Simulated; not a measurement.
# SnSi47O96 at 3 levels of theory: results, times and hardware

The system is a supercell of composition SnSi47O96 with a charge of −1 per cell. A run at the HSE06 level (144 atoms, 1×1×1 k mesh) took 19 min, on 8 threads of an Arm Neoverse V1, building on an earlier run.

Cell: 144 atoms, edges of 11.362, 14.372 and 14.189 Å, angles of 90°, 90° and 108.4°, 15.27 Å³ per atom. Single points with forces, computed with an electronic-structure code. Settings: spin-polarised; total moment held. Each one ran with 8 threads of an Arm Neoverse V1.

| Method | Basis | k mesh | Gap (eV) | Largest force (eV/Å) | Net moment (μB) | Wall time | Notes |
| --- | --- | --- | --- | --- | --- | --- | --- |
| PBE | PAW (an earlier set), 420 eV | 2×2×2 shifted | 0.76 | 0.039 | 1.00 | 9.7 min | started from an earlier run; also populations, field gradients and analysis of states |
| r²SCAN | PAW (an earlier set), 500 eV | 1×1×1 | 1.30 | 0.434 | 1.00 | 2.2 min |  |
| HSE06 | PAW (an earlier set), 420 eV | 1×1×1 | 2.01 | 0.597 | 1.00 | 19 min | started from an earlier run; also populations, field gradients and analysis of states |

No ratio to PBE is drawn for r²SCAN or HSE06, since the runs differ in settings.

The HSE06 run was launched with `dft run input.yaml --threads 8 --pin off --max-ram 19783MiB --backend cpu --events-out ev --progress --plain --runs-dir out`.

Each time is the wall time of a single run on a host shared with other jobs, which makes it rough. The program was a development build of December 2026, and later builds may differ in speed. With spin, its times can include a search for a lower state. Gaps lie between the cell's highest filled and lowest empty level on the k mesh. Results belong to these settings; their convergence is not shown here.
